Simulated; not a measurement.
# The cost of calculations on GaSi2NH7F

GaSi2NH7F (SMILES [F][GaH][N]([SiH3])[SiH3]) has 12 atoms, and is taken here as neutral and with spin multiplicity 1. A run at the CCSD(T)/def2-SVP level (131 basis functions) finished in 11 s, on 4 threads of an AMD EPYC 7B13 (Zen 3). Every run below took under a minute.

Neighbour distances include: Ga–F 1.76 Å, Ga–N 1.83 Å, Si–N 1.73 to 1.74 Å, Ga–H 1.54 Å. Single points, computed with an electronic-structure code. Hardware for each run: 4 threads of an AMD EPYC 7B13 (Zen 3).

| Method | Basis | Energy (hartree) | Correlation energy (hartree) | HOMO–LUMO gap (eV) | Dipole (D) | Wall time | Notes |
| --- | --- | --- | --- | --- | --- | --- | --- |
| BLYP-D4 | def2-TZVPP (292 functions) | −2662.88007 | – | 4.68 | – | 2.4 s |  |
| revPBE-D4 | def2-TZVPP (292 functions) | −2662.53466 | – | 4.82 | – | 2.5 s |  |
| B97M-V | def2-TZVPP (292 functions) | −2662.26948 | – | 5.17 | – | 9.5 s |  |
| r²SCAN-D4 | def2-TZVPP (292 functions) | −2662.69729 | – | 5.31 | 1.81 | 6.0 s | also forces |
| CAM-B3LYP-D4 | def2-TZVPP (292 functions) | −2662.92760 | – | 9.01 | – | 5.5 s |  |
| HSE06-D4 | def2-TZVPP (292 functions) | −2662.15252 | – | 6.03 | – | 5.5 s |  |
| PBE0-D4 | def2-TZVPP (292 functions) | −2662.17425 | – | 6.79 | – | 4.6 s |  |
| B2PLYP | def2-TZVPP (292 functions) | −2662.12853 | – | – | – | 7.5 s | 21 frozen orbitals |
| MP2 | def2-TZVPP (292 functions) | −2660.22302 | −0.94188 | – | – | 5.0 s | 21 frozen orbitals |
| RPA@PBE | def2-TZVPP (292 functions) | −2660.75078 | −1.56429 | – | – | 6.5 s | 21 frozen orbitals |
| CCSD(T) | def2-SVP (131 functions) | −2659.46065 | −0.83293 | – | – | 11 s | 21 frozen orbitals |

With matching settings and hardware, B2PLYP/def2-TZVPP took about 3.2 times as long as BLYP-D4/def2-TZVPP, MP2/def2-TZVPP about 2.1 times and RPA@PBE/def2-TZVPP about 2.8 times. No ratio to BLYP-D4/def2-TZVPP is drawn for r²SCAN-D4/def2-TZVPP or CCSD(T)/def2-SVP, since the runs differ in settings.

The CCSD(T)/def2-SVP run was launched with `dft run in.yaml --threads 4 --pin off --events-out ev --progress --plain --max-ram 10444MiB`.

Each time is the wall time of a single run on a host shared with other jobs, which makes it rough. The program was a development build of December 2026, and later builds may differ in speed. Unless noted, its times include a search for a lower state from other starts. Results belong to these settings; their convergence is not shown here.
